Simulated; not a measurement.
# What PBE and CCSD(T) cost for BSiH3OBr

BSiH3OBr (SMILES [SiH3]O[B]Br) has 7 atoms, and is taken here as neutral and with spin multiplicity 4, which need not be its ground state. A run at the CCSD(T)/cc-pVDZ level (88 basis functions) took 3.0 min, on 1 thread of an Arm Neoverse V1. Every run below took under five minutes.

Neighbour distances: B–Br 1.93 Å, Si–O 1.68 Å, B–O 1.32 Å, Si–H 1.48 Å. Single points, computed with an electronic-structure code. Settings: cc-pVDZ (88 functions); unrestricted. Each run used 1 thread of an Arm Neoverse V1.

| Method | Energy (hartree) | Correlation energy (hartree) | Wall time | Notes |
| --- | --- | --- | --- | --- |
| BLYP | −2965.30390 | – | 48 s |  |
| PBE | −2964.65279 | – | 46 s |  |
| r²SCAN | −2965.22227 | – | 2.2 min |  |
| HF | −2962.46356 | – | 32 s |  |
| B3LYP | −2965.35806 | – | 47 s |  |
| BHLYP | −2965.24707 | – | 43 s |  |
| PBE0 | −2964.77130 | – | 44 s |  |
| B2PLYP | −2964.64891 | – | 61 s | 16 frozen orbitals |
| MP2 | −2962.90881 | −0.44525 | 42 s | 16 frozen orbitals |
| CCSD(T) | −2962.96412 | −0.50056 | 3.0 min | 16 frozen orbitals |

No ratio to PBE is drawn for the higher levels, because of different settings or searches for a lower state. MP2 gives 89 % of the correlation energy of CCSD(T).

The CCSD(T) run was launched with `dft run in.yaml --threads 1 --pin off --max-ram 2610MiB --events-out events.jsonl --progress --plain --runs-dir runs`.

Times are wall-clock times, each measured once on a host shared with other jobs, which makes it rough. The times of the program are those of a development build of December 2026. Unless noted, its times include a search for a lower state from other starts. Results belong to these settings; their convergence is not shown here.
